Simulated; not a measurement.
# Timings for NiB31As32: PBEsol and HSE06

The system is a supercell of composition NiB31As32. A run at the HSE06 level (64 atoms, 1×1×1 shifted k mesh) finished in 73 s, on one NVIDIA GB300 GPU and 8 threads of an Arm Neoverse V2.

Cell: 64 atoms, edges of 9.536 Å, angles of 90°, 13.55 Å³ per atom. Single point with forces, populations and analysis of states, computed with an electronic-structure code. Settings: plane waves to 420 eV with PAW; a 1×1×1 shifted k mesh; spin-polarised; symmetry off. HSE06 took 73 s on one NVIDIA GB300 GPU and 8 threads of an Arm Neoverse V2. Result: largest force 0.487 eV/Å.

At one k point in this cell, the results of HSE06 may be off.

Starting cell: 64 atoms, edges of 9.536 Å, angles of 90°, 13.55 Å³ per atom. Its atoms' positions may differ from those above. Relaxation of the atoms, computed with an electronic-structure code. Further output: populations. Settings: plane waves to 420 eV with PAW; a 1×1×1 shifted k mesh; spin-polarised; symmetry off. PBEsol took 12 s on one NVIDIA GB300 GPU and 8 threads of an Arm Neoverse V2. Result: gap 0.15 eV, net moment 1.00 μB.

The HSE06 run was launched with `dft run in.yaml --threads 8 --pin off --max-ram 118750MiB --runs-dir r --events-out ev --progress --plain --backend cuda --devices 0,`.

Each time is the wall time of a single run on a host shared with other jobs, which makes it rough. Other jobs may have used the GPU too. The program was a development build of December 2026, and later builds may differ in speed. With spin, its times can include a search for a lower state. Gaps lie between the cell's highest filled and lowest empty level on the k mesh. The results hold for the settings shown, and need not be converged.
